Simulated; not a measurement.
# Timings for Ca2TiTe4: PBEsol and r²SCAN

The system is a crystal of composition Ca2TiTe4. A relaxation of cell and atoms at the r²SCAN+rVV10 level (7 atoms, 6×6×4 k mesh) took 81 s, on 4 threads of an Intel Xeon 6975P-C (Granite Rapids). Every run below took under five minutes.

Starting cell: 7 atoms, space group C2/m, edges of 6.704, 6.704 and 8.658 Å, angles of 117.3°, 117.3° and 35.1°, 28.01 Å³ per atom. Relaxation of cell and atoms, computed with an electronic-structure code. Further output: fields on a grid. Settings: plane waves to 500 eV with PAW; a 6×6×4 k mesh; no spin polarisation. r²SCAN+rVV10 took 81 s on 4 threads of an Intel Xeon 6975P-C (Granite Rapids). Result: relaxed volume 28.92 Å³/atom, no gap.

Starting cell: 7 atoms, space group C2/m, edges of 8.521, 8.521 and 7.615 Å, angles of 116.4°, 116.4° and 29.9°, 34.99 Å³ per atom. Relaxation of cell and atoms, computed with an electronic-structure code. Further output: fields on a grid. Settings: plane waves to 420 eV with PAW; a 6×6×4 k mesh; no spin polarisation. PBEsol took 2.0 min on 4 threads of an Intel Xeon 6975P-C (Granite Rapids). Result: relaxed volume 28.01 Å³/atom, no gap.

The r²SCAN+rVV10 run was launched with `dft run input.yaml --threads 4 --pin off --max-ram 4608MiB --backend cpu --events-out ev --progress --plain --runs-dir out`.

Each time is the wall time of a single run on a shared host, where other jobs can slow it. The times of the program are those of a development build of December 2026. Results belong to these settings; their convergence is not shown here.
